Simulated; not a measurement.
# Ga16P15N at 2 levels of theory: results, times and hardware

The system is a periodic cell of composition Ga16P15N. A run at the r²SCAN level (32 atoms, 4×4×4 k mesh) took 48 s, on 8 threads of an Arm Neoverse V1. Every run below took under five minutes.

Cell: 32 atoms, space group I-43m, edges of 9.314 Å, angles of 109.5°, 19.44 Å³ per atom. Single points with forces, stress and bands on a path, run with an electronic-structure code. Settings: a 4×4×4 k mesh; no spin polarisation.

| Method | Basis | Gap (eV) | Pressure (GPa) | Largest force (eV/Å) | Wall time | Hardware |
| --- | --- | --- | --- | --- | --- | --- |
| PBEsol | PAW, 420 eV | 0.95 | 0.0 | 0.004 | 2.5 min | 8 threads, Arm Neoverse V2 |
| r²SCAN | PAW, 500 eV | 1.37 | 0.6 | 0.038 | 48 s | 8 threads, Arm Neoverse V1 |

No ratio is drawn from the two times, since the runs differ in hardware and settings.

The r²SCAN run was launched with `dft run input.yaml --threads 8 --pin off --max-ram 22528MiB --backend cpu --events-out ev --progress --plain --runs-dir out`.

Times are wall-clock times, each measured once on a shared host, where other jobs can slow it. The program was a development build of December 2026, and later builds may differ in speed. Gaps are read on the k mesh, which can miss the band edges. Results belong to these settings; their convergence is not shown here.
